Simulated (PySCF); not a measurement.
C4H3FN at 3 levels of theory: results, times and hardware

C4H3FN (SMILES N#CC1(F)[CH]C1) has 9 atoms, and is taken here as neutral and with spin multiplicity 2. A run at the ωB97X-D3(BJ)/def2-TZVP level (204 basis functions) finished in 19 s in PySCF, on 1 thread of an Arm Neoverse V2. Every run below took under a minute.

Neighbour distances: C–F 1.38 Å, C–N 1.17 Å, C–C 1.45 to 1.54 Å, C–H 1.10 to 1.11 Å. Single points, run with PySCF 2.14.0 (with in-house routines). Settings: unrestricted; density fitting. Hardware for each run: 1 thread of an Arm Neoverse V2.

Method        Basis                      Energy (hartree)  Dipole (D)  Wall time
BP86          def2-TZVP (204 functions)  −308.80226        4.08        17 s
TPSSh-D3(BJ)  pcseg-1 (99 functions)     −308.63777        4.07        11 s
ωB97X-D3(BJ)  def2-TZVP (204 functions)  −308.88987        4.15        19 s

With matching settings and hardware, ωB97X-D3(BJ)/def2-TZVP took about 1.1 times as long as BP86/def2-TZVP. No ratio to BP86/def2-TZVP is drawn for TPSSh-D3(BJ)/pcseg-1, since the runs differ in settings.

Each time is the wall time of a single run on a host shared with other jobs, which makes it rough. Results belong to these settings; their convergence is not shown here.
